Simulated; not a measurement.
The cost of calculations on Mg5Se5

Mg5Se5 has 10 atoms, and is taken here with a charge of +1 and with spin multiplicity 2. A run at the MP2/def2-SVP level (250 basis functions) took 35 s, on 4 threads of an Arm Neoverse V2, building on an earlier run. Every run below took under a minute.

Neighbour distances: Mg–Se 2.47 to 2.75 Å, Mg–Mg 2.99 to 3.18 Å. Single points, run with an electronic-structure code. Settings: unrestricted; no search from other starts. Each one ran with 4 threads of an Arm Neoverse V2.

Method     Basis                     Energy (hartree)  Correlation energy (hartree)  Wall time  Notes
PBE-D4     def2-SVP (250 functions)  −13004.28413      –                             16 s       started from an earlier run
r²SCAN-D4  def2-SVP (250 functions)  −13006.55661      –                             39 s       started from an earlier run
HF         6-31G (200 functions)     −12995.70931      –                             16 s
B3LYP-D4   def2-SVP (250 functions)  −13006.96192      –                             29 s       started from an earlier run
PBE0-D4    def2-SVP (250 functions)  −13004.76789      –                             38 s       started from an earlier run
MP2        def2-SVP (250 functions)  −12997.12773      −1.32176                      35 s       50 frozen orbitals; started from an earlier run

No ratio to PBE-D4/def2-SVP is drawn for the higher levels, because of a start from an earlier run.

The MP2/def2-SVP run was launched with:
    dft run in.yaml --threads 4 --pin off --events-out ev --progress --plain --max-ram 6963MiB

Each time is the wall time of a single run on a host shared with other jobs, which makes it rough. The times of the program are those of a development build of December 2026. Results belong to these settings; their convergence is not shown here.
